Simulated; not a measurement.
# How long does PBE-QIDH take for Ge3F3?

Ge3F3 has 6 atoms, and is taken here as neutral and with spin multiplicity 2. A run at the PBE-QIDH/def2-TZVPD level (282 basis functions) finished in 49 s, on 4 threads of an Arm Neoverse V1, building on an earlier run. Every run below took under a minute.

Neighbour distances: Ge–Ge 2.43 to 2.45 Å, Ge–F 1.83 to 1.84 Å. Single points, computed with an electronic-structure code. Settings: def2-TZVPD (282 functions); unrestricted; no search from other starts. Hardware for each run: 4 threads of an Arm Neoverse V1.

| Method | Energy (hartree) | Wall time | Notes |
| --- | --- | --- | --- |
| PBE-D4 | −6529.56974 | 22 s | started from an earlier run |
| PBE0-D4 | −6529.69163 | 46 s |  |
| PBE-QIDH | −6528.64555 | 49 s | 30 frozen orbitals; started from an earlier run |

No ratio to PBE-D4 is drawn for PBE0-D4 or PBE-QIDH, because of different settings or a start from an earlier run. ⟨S²⟩ of the unrestricted determinant reaches 0.93, against 0.75 for a pure spin state.

The PBE-QIDH run was launched with `dft run in.yaml --threads 4 --pin off --events-out ev --progress --plain --max-ram 4787MiB`.

Each time is the wall time of a single run on a shared host, where other jobs can slow it. The times of the program are those of a development build of December 2026. Results belong to these settings; their convergence is not shown here.
